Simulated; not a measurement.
# What PBE and CCSD(T) cost for C3H3F

C3H3F has 7 atoms, and is taken here as neutral and with spin multiplicity 1. A run at the CCSD(T)/def2-TZVPP level (166 basis functions) needed 29 s, on 2 threads of an Intel Xeon Platinum 8259CL (Cascade Lake). Every run below took under a minute.

Neighbour distances: C–F 1.33 Å, C–C 1.32 to 1.49 Å, C–H 1.09 Å. Single points, run with an electronic-structure code. Settings: def2-TZVPP (166 functions). Each one ran with 2 threads of an Intel Xeon Platinum 8259CL (Cascade Lake).

| Method | Energy (hartree) | Correlation energy (hartree) | HOMO–LUMO gap (eV) | Wall time | Notes |
| --- | --- | --- | --- | --- | --- |
| PBE-D4 | −215.63531 | – | – | 1.7 s |  |
| r²SCAN-D4 | −215.76715 | – | – | 3.6 s |  |
| B3LYP-D4 | −215.89489 | – | – | 2.3 s |  |
| PBE0-D4 | −215.64368 | – | 4.66 | 2.6 s |  |
| ωB97M-V | −215.81171 | – | – | 6.5 s |  |
| CCSD(T) | −215.47699 | −0.75368 | – | 29 s | 4 frozen orbitals |

With matching settings and hardware, r²SCAN-D4 took about 2.1 times as long as PBE-D4, ωB97M-V about 3.8 times and CCSD(T) about 17 times.

The CCSD(T) run was launched with `dft run in.yaml --threads 2 --pin off --events-out ev --progress --plain --max-ram 4352MiB`.

Times are wall-clock times, each measured once on a host shared with other jobs, which makes it rough. The program was a development build of December 2026, and later builds may differ in speed. Unless noted, its times include a search for a lower state from other starts. Results belong to these settings; their convergence is not shown here.
